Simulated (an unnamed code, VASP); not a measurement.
# FeIrAl2 at 2 levels of theory: results, times and hardware

The system is a crystal of composition FeIrAl2. A relaxation of cell and atoms at the r²SCAN level (4 atoms, 14×14×14 k mesh) finished in 76 s in the unnamed code, on 1 thread of an Arm Neoverse V1.

Starting cell: 4 atoms, space group Fm-3m, edges of 4.171 Å, angles of 60°, 12.83 Å³ per atom. Relaxation of cell and atoms, computed with the unnamed code. Settings: plane waves to 500 eV with PAW; a 14×14×14 k mesh; no spin polarisation. r²SCAN took 76 s on 1 thread of an Arm Neoverse V1. Result: relaxed volume 12.54 Å³/atom, no gap.

The cell is the same as at the start above. Single point, computed with VASP 6.6.1. Settings: plane waves to 600 eV with PAW (Al, Fe, Ir); a 6×6×6 k mesh; no spin polarisation; PBE, with 1 MPI rank on an Intel Xeon Platinum 8488C (Sapphire Rapids). Result: no gap, pressure 0.3 GPa.

The r²SCAN run was launched with `dft run input.yaml --threads 1 --pin off --max-ram 2560MiB --backend cpu --events-out ev --progress --plain --runs-dir out`.

Each time is the wall time of a single run on a host shared with other jobs, which makes it rough. The unnamed code was a development build of December 2026, and later builds may differ in speed. The results hold for the settings shown, and need not be converged.
